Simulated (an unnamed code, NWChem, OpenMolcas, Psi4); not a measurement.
The cost of calculations on C4H8O

C4H8O has 13 atoms, and is taken here with a charge of +1 and with spin multiplicity 2. A run at the CCSD/6-31G* level (86 basis functions) needed 58 s in Psi4, on 1 thread of an AMD EPYC 9R45 (Zen 5).

Neighbour distances: C–O 1.20 Å, C–C 1.50 to 1.52 Å, C–H 1.09 to 1.11 Å. Single points, computed with Psi4 1.11. Settings: 6-31G* (86 functions); unrestricted.

Method      Energy (hartree)  Correlation energy (hartree)  Wall time  Hardware                                               Notes
PBE         −231.80663        –                             34 s       1 thread, AMD EPYC 9R45 (Zen 5)
r²SCAN      −231.96011        –                             2.3 min    1 thread, AMD EPYC 9R14 (Zen 4)                        also forces
HF          −230.66575        –                             4.8 s      1 thread, AMD EPYC 9R45 (Zen 5)                        also forces
HSE06       −231.84312        –                             84 s       1 thread, Intel Xeon 6975P-C (Granite Rapids)          also forces
PBE0        −231.82331        –                             61 s       1 thread, AMD EPYC 9R14 (Zen 4)                        also forces
ωB97M-V     −231.97878        –                             8.1 min    1 thread, Intel Xeon Platinum 8488C (Sapphire Rapids)
DSD-PBEP86  −231.56431        –                             49 s       1 thread, Intel Xeon Platinum 8488C (Sapphire Rapids)  5 frozen orbitals; density fitting for correlation
MP2         −231.30052        −0.63477                      4.8 s      1 thread, AMD EPYC 9R45 (Zen 5)                        5 frozen orbitals
MP3         −231.34642        −0.68067                      13 s       1 thread, Intel Xeon Platinum 8488C (Sapphire Rapids)  5 frozen orbitals
CCSD        −231.36768        −0.70193                      58 s       1 thread, AMD EPYC 9R45 (Zen 5)                        5 frozen orbitals

At the same numerical settings on the same kind of machine, CCSD took about 12 times as long as MP2. No ratio to MP2 is drawn for MP3, since the runs differ in hardware. MP2 gives 90 % of the correlation energy of CCSD.

The geometry is the same as above. Single points, run with the unnamed code. Settings: unrestricted.

Method   Basis                        Energy (hartree)  Correlation energy (hartree)  Hardware                         Notes
B3LYP    6-31G* (91 functions)        −232.10359        –                             1 thread, AMD EPYC 7R43 (Zen 3)
RPA@PBE  aug-cc-pVDZ (187 functions)  −231.85832        −1.25307                      1 thread, Arm Neoverse V1        5 frozen orbitals

The geometry is the same as above. Single points, computed with OpenMolcas 26.06. Settings: 6-31G* (86 functions); unrestricted. Hardware for each run: 1 thread of an Intel Xeon 6975P-C (Granite Rapids).

Method  Energy (hartree)
PBE     −231.80663
r²SCAN  −231.96009
HF      −230.66575
B3LYP   −232.09959

The geometry is the same as above. Single points, run with NWChem 7.3.0. Settings: 6-31G* (86 functions); unrestricted. Each run used 1 thread of an Intel Xeon Platinum 8488C (Sapphire Rapids).

Method  Energy (hartree)  Correlation energy (hartree)  Notes
B3LYP   −232.09959        –
B2PLYP  −231.82476        –                             5 frozen orbitals
MP3     −231.34642        −0.68067                      5 frozen orbitals

The CCSD/6-31G* run was launched with:
    python run.py

Times are wall-clock times, each measured once on a host shared with other jobs, which makes it rough. The unnamed code was a development build of December 2026. Results belong to these settings; their convergence is not shown here.
